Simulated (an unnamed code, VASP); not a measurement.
# Timings for Rb: PBE, HSE06 and more

The system is Rb in a periodic box. A run at the HSE06-D3(BJ) level (1 atom, 1×1×1 k mesh) took 28 s in the unnamed code, on one NVIDIA H100 GPU and 2 threads of an AMD EPYC 7R13 (Zen 3).

Cell: 1 atom, edges of 10.500, 11.000 and 11.500 Å, angles of 90°. Single points, run with the unnamed code. Settings: a 1×1×1 k mesh; spin-polarised. Hardware for each run: one NVIDIA H100 GPU and 2 threads of an AMD EPYC 7R13 (Zen 3).

| Method | Basis | Gap (eV) | Net moment (μB) | Wall time | Notes |
| --- | --- | --- | --- | --- | --- |
| PBE | PAW, 420 eV | 0.89 | 1.00 | 15 s | also forces |
| revPBE-D3(BJ) | PAW, 420 eV | 0.74 | 1.00 | 14 s | also forces |
| r²SCAN | PAW, 500 eV | 1.09 | 1.00 | 14 s | also forces |
| HSE06-D3(BJ) | PAW, 420 eV | – | 1.00 | 28 s |  |

No ratio to PBE is drawn for r²SCAN or HSE06-D3(BJ), since the runs differ in settings.

The cell is the same as above. Single points with populations, computed with VASP 6.6.1. Settings: a 1×1×1 k mesh; spin-polarised.

| Method | Basis | Gap (eV) | Net moment (μB) | Hardware | Notes |
| --- | --- | --- | --- | --- | --- |
| PBE | PAW (Rb_sv), 400 eV | – | 1.00 | 4 MPI ranks, Intel Xeon Platinum 8488C (Sapphire Rapids) | symmetry off; total moment held |
| r²SCAN | PAW (Rb_sv), 440 eV | 0.93 | 1.00 | 1 MPI rank, Intel Xeon Platinum 8559C (Emerald Rapids) |  |
| HSE06-D3(BJ) | PAW (Rb_sv), 400 eV | – | 1.00 | 4 MPI ranks, Intel Xeon Platinum 8488C (Sapphire Rapids) | PRECFOCK = Fast; symmetry off; total moment held |

Each step of the HSE06-D3(BJ) (VASP) run was launched with `mpirun -np 4 vasp_gam > vasp.out`.

Each time is the wall time of a single run on a host shared with other jobs, which makes it rough. Other jobs may have used the GPU too. The times of the unnamed code are those of a development build of December 2026. Gaps lie between the cell's highest filled and lowest empty level on the k mesh. The results hold for the settings shown, and need not be converged.
